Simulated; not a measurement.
# The cost of calculations on KNa2

KNa2 has 3 atoms, and is taken here as neutral and with spin multiplicity 2. A run at the B2PLYP/def2-mTZVPP level (46 basis functions) took 8.0 s, on 4 threads of an Arm Neoverse V1.

Neighbour distances: K–Na 4.00 Å, Na–Na 3.28 Å. Single points, run with an electronic-structure code. Settings: unrestricted. Hardware for each run: 4 threads of an Arm Neoverse V1.
- PBE (def2-TZVP, 97 functions; no search from other starts; started from an earlier run): 3.2 s; energy −924.04818 hartree
- r²SCAN (def2-TZVP, 97 functions; no search from other starts; started from an earlier run): 8.5 s; energy −924.39042 hartree
- PBE0 (def2-TZVP, 97 functions): 14 s; energy −924.12219 hartree
- B2PLYP (def2-mTZVPP, 46 functions; 7 frozen orbitals; no search from other starts; also forces): 8.0 s; energy −924.10282 hartree

No ratio to PBE/def2-TZVP is drawn for r²SCAN/def2-TZVP, PBE0/def2-TZVP or B2PLYP/def2-mTZVPP, because of different settings or a start from an earlier run.

The B2PLYP/def2-mTZVPP run was launched with `dft run in.yaml --threads 4 --pin off --events-out ev --progress --plain --max-ram 3916MiB`.

Each time is the wall time of a single run on a host shared with other jobs, which makes it rough. The times of the program are those of a development build of December 2026. Unless noted, its times include a search for a lower state from other starts. Results belong to these settings; their convergence is not shown here.
